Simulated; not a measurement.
# Timings for AlSiH4OF: r²SCAN and PBE0

AlSiH4OF has 8 atoms, and is taken here as neutral and with spin multiplicity 1. A geometry optimisation at the PBE0/6-31G* level (76 basis functions) needed 43 s, on 1 thread of an Arm Neoverse V2. Every run below took under a minute.

Neighbour distances at the start: Si–O 1.65 Å, Al–O 1.71 Å, Si–H 1.49 Å, F–H 0.93 Å. No bond of normal length joins AlSiH3O and HF, which come within 2.76 Å. Geometry optimisation, computed with an electronic-structure code. Settings: 6-31G* (76 functions). PBE0 took 43 s on 1 thread of an Arm Neoverse V2. Result: energy −708.99886 hartree, dipole 2.64 D.

Neighbour distances at the start: Si–O 1.66 Å, Al–O 1.71 Å, Si–H 1.49 Å, F–H 0.93 Å. No bond of normal length joins AlSiH3O and HF, which come within 2.76 Å. Geometry optimisation, run with an electronic-structure code. Settings: def2-SVP (84 functions). r²SCAN-D4 took 40 s on 2 threads of an Arm Neoverse V2. Result: energy −709.01645 hartree, dipole 2.61 D.

The PBE0/6-31G* run was launched with `dft run input.yaml --threads 1 --pin off --max-ram 2048MiB --backend cpu --events-out ev --progress --plain --runs-dir out`.

Times are wall-clock times, each measured once on a host shared with other jobs, which makes it rough. The times of the program are those of a development build of December 2026. Unless noted, its times include a search for a lower state from other starts. Results belong to these settings; their convergence is not shown here.
